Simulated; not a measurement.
How long does CCSD(T) take for CH4FGeNS?

CH4FGeNS (SMILES [F][GeH]1[NH]C[S]1) has 9 atoms, and is taken here as neutral and with spin multiplicity 1. A run at the CCSD(T)/def2-TZVPP level (239 basis functions) took 1.7 min, on 4 threads of an Intel Xeon Platinum 8488C (Sapphire Rapids). Every run below took under five minutes.

Neighbour distances include: Ge–S 2.20 Å, Ge–F 1.74 Å, Ge–N 1.82 Å, C–S 1.85 Å. Single points, computed with an electronic-structure code. Each run used 4 threads of an Intel Xeon Platinum 8488C (Sapphire Rapids).

Method     Basis                       Energy (hartree)  Correlation energy (hartree)  HOMO–LUMO gap (eV)  Dipole (D)  Wall time  Notes
PBE-D4     def2-TZVPP (239 functions)  −2669.76209       –                             4.56                3.15        1.7 s      also forces
r²SCAN-D4  def2-TZVPP (239 functions)  −2670.32311       –                             5.07                3.25        3.0 s      also forces
B3LYP-D4   def2-TZVPP (239 functions)  −2670.52466       –                             6.28                3.25        3.5 s      also forces
PBE0-D4    def2-TZVPP (239 functions)  −2669.85349       –                             6.80                –           2.3 s
ωB97X-V    def2-TZVPP (239 functions)  −2670.13995       –                             11.33               –           5.5 s
B2PLYP     def2-TZVPP (239 functions)  −2669.82534       –                             –                   –           4.2 s      17 frozen orbitals
MP2        def2-QZVPP (450 functions)  −2668.56672       −1.37572                      –                   –           16 s       17 frozen orbitals
CCSD(T)    def2-TZVPP (239 functions)  −2668.24303       −1.11459                      –                   –           1.7 min    17 frozen orbitals

With matching settings and hardware, r²SCAN-D4/def2-TZVPP took about 1.8 times as long as PBE-D4/def2-TZVPP, and B3LYP-D4/def2-TZVPP about 2.1 times. No ratio to PBE-D4/def2-TZVPP is drawn for the other higher levels, since the runs differ in settings.

The CCSD(T)/def2-TZVPP run was launched with:
    dft run in.yaml --threads 4 --pin off --events-out ev --progress --plain --max-ram 10444MiB

Times are wall-clock times, each measured once on a shared host, where other jobs can slow it. The program was a development build of December 2026, and later builds may differ in speed. Unless noted, its times include a search for a lower state from other starts. Results belong to these settings; their convergence is not shown here.
